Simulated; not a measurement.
# What PBE and CCSD(T) cost for Al7

Al7 has 7 atoms, and is taken here as neutral and with spin multiplicity 2. A run at the CCSD(T)/def2-SVP level (126 basis functions) finished in 16 s, on 4 threads of an Intel Xeon 6975P-C (Granite Rapids), building on an earlier run.

Neighbour distances: Al–Al 2.55 to 2.70 Å. Single points, computed with an electronic-structure code. Settings: unrestricted; no search from other starts; started from an earlier run. Each one ran with 4 threads of an Intel Xeon 6975P-C (Granite Rapids).
- PBE-D4 (def2-TZVP, 259 functions; also forces): 7.0 s; energy −1696.14456 hartree, dipole 0.18 D
- r²SCAN-D4 (def2-TZVP, 259 functions): 63 s; energy −1696.86426 hartree
- B3LYP-D4 (def2-TZVP, 259 functions): 22 s; energy −1697.16797 hartree
- PBE0-D4 (def2-TZVP, 259 functions): 61 s; energy −1696.26931 hartree
- ωB97X-V (def2-TZVP, 259 functions): 46 s; energy −1696.68431 hartree
- CCSD(T) (def2-SVP, 126 functions; 35 frozen orbitals): 16 s; energy −1693.28215 hartree, correlation energy −0.51313 hartree

No ratio to PBE-D4/def2-TZVP is drawn for the higher levels, since the runs differ in settings. ⟨S²⟩ of the unrestricted determinant reaches 1.97, against 0.75 for a pure spin state. The T1 diagnostic reaches 0.086, so coupled cluster is less dependable here than usual.

The CCSD(T)/def2-SVP run was launched with `dft run in.yaml --threads 4 --pin off --events-out ev --progress --plain --max-ram 4787MiB`.

Times are wall-clock times, each measured once on a shared host, where other jobs can slow it. The program was a development build of December 2026, and later builds may differ in speed. The results hold for the settings shown, and need not be converged.
